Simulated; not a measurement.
# Timings for CaHf16Si15O64: PBE, HSE06 and more

The system is a supercell of composition CaHf16Si15O64 with a charge of −1 per cell. A run at the HSE06 level (96 atoms, 1×1×1 k mesh) finished in 72 s, on one NVIDIA H100 GPU and 4 threads of an AMD EPYC 7R13 (Zen 3), building on an earlier run. Every run below took under five minutes.

Cell: 96 atoms, edges of 11.159 Å, angles of 106.9°, 106.9° and 114.8°, 11.07 Å³ per atom. Single points with forces, run with an electronic-structure code. Settings: a 1×1×1 k mesh; spin-polarised; total moment held. Hardware for each run: one NVIDIA H100 GPU and 4 threads of an AMD EPYC 7R13 (Zen 3).

| Method | Basis | Gap (eV) | Largest force (eV/Å) | Net moment (μB) | Wall time | Notes |
| --- | --- | --- | --- | --- | --- | --- |
| PBE | PAW (an earlier set), 420 eV | 0.79 | 0.016 | 1.00 | 6.3 s | started from an earlier run |
| r²SCAN | PAW (an earlier set), 500 eV | 1.20 | 0.435 | 1.00 | 9.3 s |  |
| HSE06 | PAW (an earlier set), 420 eV | 2.37 | 0.695 | 1.00 | 72 s | started from an earlier run; also populations, field gradients and analysis of states |

No ratio to PBE is drawn for r²SCAN or HSE06, since the runs differ in settings. From PBE to HSE06 the gap goes from 0.79 to 2.37 eV.

Each time is the wall time of a single run on a shared host, where other jobs can slow it. Other jobs may have used the GPU too. The times of the program are those of a development build of December 2026. With spin, its times can include a search for a lower state. Gaps lie between the cell's highest filled and lowest empty level on the k mesh. The 1×1×1 mesh is coarse, and a denser one would cost more. Results belong to these settings; their convergence is not shown here.
